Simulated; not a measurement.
The cost of calculations on CH5FNSi

CH5FNSi (SMILES C[N][SiH2]F) has 9 atoms, and is taken here as neutral and with spin multiplicity 2. A run at the CCSD(T)/def2-TZVPP level (205 basis functions) needed 2.9 min, on 4 threads of an Arm Neoverse V2. Every run below took under five minutes.

Neighbour distances include: Si–F 1.59 Å, Si–N 1.72 Å, C–N 1.42 Å, Si–H 1.49 Å. Single points, computed with an electronic-structure code. Settings: unrestricted. Hardware for each run: 4 threads of an Arm Neoverse V2.

Method        Basis                       Energy (hartree)  Correlation energy (hartree)  Dipole (D)  Wall time  Notes
LDA           def2-TZVPP (205 functions)  −482.66136        –                             –           1.5 s
BLYP-D4       def2-TZVPP (205 functions)  −485.26889        –                             –           2.7 s
B97M-V        def2-TZVPP (205 functions)  −485.18717        –                             –           11 s
r²SCAN-D4     def2-TZVPP (205 functions)  −485.18705        –                             2.68        6.5 s      also forces
CAM-B3LYP-D4  def2-TZVPP (205 functions)  −485.25097        –                             –           4.1 s
HSE06-D4      def2-TZVPP (205 functions)  −484.96098        –                             –           4.3 s
PBE0-D4       def2-TZVPP (205 functions)  −484.97735        –                             –           4.0 s
B2PLYP        def2-TZVPP (205 functions)  −485.05186        –                             –           5.5 s      8 frozen orbitals
MP2           def2-QZVPP (391 functions)  −484.52575        −0.77205                      –           19 s       8 frozen orbitals
RPA@PBE       def2-TZVPP (205 functions)  −484.87377        −1.19919                      –           6.0 s      8 frozen orbitals
CCSD(T)       def2-TZVPP (205 functions)  −484.51408        −0.77954                      –           2.9 min    8 frozen orbitals

No ratio to LDA/def2-TZVPP is drawn for the higher levels, because of different settings or searches for a lower state.

The CCSD(T)/def2-TZVPP run was launched with:
    dft run in.yaml --threads 4 --pin off --events-out ev --progress --plain --max-ram 10444MiB

Times are wall-clock times, each measured once on a shared host, where other jobs can slow it. The times of the program are those of a development build of December 2026. Unless noted, its times include a search for a lower state from other starts. Results belong to these settings; their convergence is not shown here.
